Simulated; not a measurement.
# Si2PH3 at 2 levels of theory: results, times and hardware

Si2PH3 (SMILES [Si]=P[SiH3]) has 6 atoms, and is taken here as neutral and with spin multiplicity 1. A run at the r²SCAN-D4/def2-SVP level (69 basis functions) took 5.8 s, on 1 thread of an Intel Xeon at 2.5 GHz (Skylake/Cascade Lake).

Neighbour distances: Si–P 2.11 to 2.22 Å, Si–H 1.46 to 1.47 Å. Single points, computed with an electronic-structure code. Each run used 1 thread of an Intel Xeon at 2.5 GHz (Skylake/Cascade Lake).

| Method | Basis | Energy (hartree) | Wall time | Notes |
| --- | --- | --- | --- | --- |
| r²SCAN-D4 | def2-SVP (69 functions) | −921.72192 | 5.8 s | no search from other starts |
| HF | STO-3G (30 functions) | −909.76965 | 1.3 s |  |

No ratio is drawn from the two times, since the runs differ in settings. A busy host probably lengthened the run of r²SCAN-D4/def2-SVP.

The r²SCAN-D4/def2-SVP run was launched with `dft run input.yaml --threads 1 --pin off --max-ram 2610MiB --events-out events.jsonl --progress --plain --runs-dir runs`.

Times are wall-clock times, each measured once on a shared host, where other jobs can slow it. The program was a development build of December 2026, and later builds may differ in speed. Unless noted, its times include a search for a lower state from other starts. The results hold for the settings shown, and need not be converged.
